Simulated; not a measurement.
# C5H5NOS2: results and run times by method

C5H5NOS2 (SMILES O=S1CCc2csnc21) has 14 atoms, and is taken here as neutral and with spin multiplicity 1. A run at the r²SCAN-D4/def2-SVP level (159 basis functions) finished in 2.8 s, on 4 threads of an Arm Neoverse V1.

Neighbour distances include: S–O 1.46 Å, N–S 1.63 Å, C–S 1.72 to 1.88 Å, C–N 1.30 Å. Single points, run with an electronic-structure code. Hardware for each run: 4 threads of an Arm Neoverse V1.

| Method | Basis | Energy (hartree) | Wall time | Notes |
| --- | --- | --- | --- | --- |
| r²SCAN-D4 | def2-SVP (159 functions) | −1119.10582 | 2.8 s | no search from other starts |
| HF | STO-3G (58 functions) | −1103.68908 | 0.30 s |  |

No ratio is drawn from the two times, since the runs differ in settings.

The r²SCAN-D4/def2-SVP run was launched with `dft run input.yaml --threads 4 --pin off --max-ram 7830MiB --events-out events.jsonl --progress --plain --runs-dir runs`.

Each time is the wall time of a single run on a shared host, where other jobs can slow it. The program was a development build of December 2026, and later builds may differ in speed. Unless noted, its times include a search for a lower state from other starts. The results hold for the settings shown, and need not be converged.
